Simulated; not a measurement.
[The picture that belongs here is missing.]

The neptunium ion Np⁸²⁺ in the configuration [Ne] 3s1. Method: Dirac Kohn-Sham, BLYP, spin-unpolarised, spherical densities, finite nucleus; computed with the in-house radial solver.

The plot shows the large and small radial components of the 2p1/2 spinor.

What does the plot show?

The spinor has κ = 1: the large component has l = 1 and 0 radial nodes, the small one has l = 0. The small component carries 3.2 % of the norm; ⟨r⟩ = 0.0443 bohr and the eigenvalue is −29.65 keV.

Run time: the run behind this took 0.07 s on one thread (processor not recorded).
